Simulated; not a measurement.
# The cost of calculations on C2H7InO

C2H7InO has 11 atoms, and is taken here as neutral and with spin multiplicity 1. A run at the CCSD(T)/def2-TZVPP level (241 basis functions) took 2.8 min, on 4 threads of an Arm Neoverse V2. Every run below took under five minutes.

Neighbour distances include: In–O 2.48 Å, In–C 2.20 Å, C–O 1.46 Å, C–C 1.51 Å. Single points, computed with an electronic-structure code. Settings: core potential. Hardware for each run: 4 threads of an Arm Neoverse V2.

| Method | Basis | Energy (hartree) | Correlation energy (hartree) | HOMO–LUMO gap (eV) | Dipole (D) | Wall time | Notes |
| --- | --- | --- | --- | --- | --- | --- | --- |
| LDA | def2-TZVPP (241 functions) | −344.18447 | – | 4.22 | – | 1.2 s |  |
| BLYP-D4 | def2-TZVPP (241 functions) | −345.71484 | – | 4.21 | – | 2.4 s |  |
| B97M-V | def2-TZVPP (241 functions) | −345.79415 | – | 4.63 | – | 9.5 s |  |
| r²SCAN-D4 | def2-TZVPP (241 functions) | −345.79406 | – | 4.88 | 2.46 | 4.6 s | also forces |
| CAM-B3LYP-D4 | def2-TZVPP (241 functions) | −345.72357 | – | 8.22 | – | 3.1 s |  |
| HSE06-D4 | def2-TZVPP (241 functions) | −345.62409 | – | 5.41 | – | 2.7 s |  |
| PBE0-D4 | def2-TZVPP (241 functions) | −345.63474 | – | 6.15 | – | 2.7 s |  |
| PBE-QIDH | def2-TZVPP (241 functions) | −345.40446 | – | – | – | 5.5 s | 7 frozen orbitals |
| MP2 | def2-QZVPP (463 functions) | −345.03870 | −1.12439 | – | – | 20 s | 7 frozen orbitals |
| RPA@PBE | def2-TZVPP (241 functions) | −345.25846 | −1.40815 | – | – | 6.5 s | 7 frozen orbitals |
| CCSD(T) | def2-TZVPP (241 functions) | −344.85977 | −0.95412 | – | – | 2.8 min | 7 frozen orbitals |

On like hardware and at like settings, PBE-QIDH/def2-TZVPP took about 4.4 times as long as LDA/def2-TZVPP, RPA@PBE/def2-TZVPP about 5.2 times and CCSD(T)/def2-TZVPP about 140 times. No ratio to LDA/def2-TZVPP is drawn for r²SCAN-D4/def2-TZVPP or MP2/def2-QZVPP, since the runs differ in settings.

The CCSD(T)/def2-TZVPP run was launched with `dft run in.yaml --threads 4 --pin off --events-out ev --progress --plain --max-ram 10444MiB`.

Each time is the wall time of a single run on a shared host, where other jobs can slow it. The program was a development build of December 2026, and later builds may differ in speed. Unless noted, its times include a search for a lower state from other starts. Results belong to these settings; their convergence is not shown here.
